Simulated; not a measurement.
# The cost of calculations on CH2FLiOTe

CH2FLiOTe has 7 atoms, and is taken here as neutral and with spin multiplicity 1. A run at the r²SCAN-D4/def2-SVP level (87 basis functions) needed 5.1 s, on 1 thread of an Intel Xeon at 2.5 GHz (Skylake/Cascade Lake).

Neighbour distances include: Te–O 2.04 Å, C–Te 2.11 Å, Li–Te 2.69 Å, C–O 1.36 Å. Single points, run with an electronic-structure code. Hardware for each run: 1 thread of an Intel Xeon at 2.5 GHz (Skylake/Cascade Lake).
- r²SCAN-D4 (def2-SVP, 87 functions; no search from other starts; core potential): 5.1 s; energy −489.73485 hartree
- HF (STO-3G, 49 functions): 3.6 s; energy −6764.90165 hartree

No ratio is drawn from the two times, since the runs differ in settings.

The r²SCAN-D4/def2-SVP run was launched with `dft run input.yaml --threads 1 --pin off --max-ram 2610MiB --events-out events.jsonl --progress --plain --runs-dir runs`.

Each time is the wall time of a single run on a host shared with other jobs, which makes it rough. The times of the program are those of a development build of December 2026. Unless noted, its times include a search for a lower state from other starts. The results hold for the settings shown, and need not be converged.
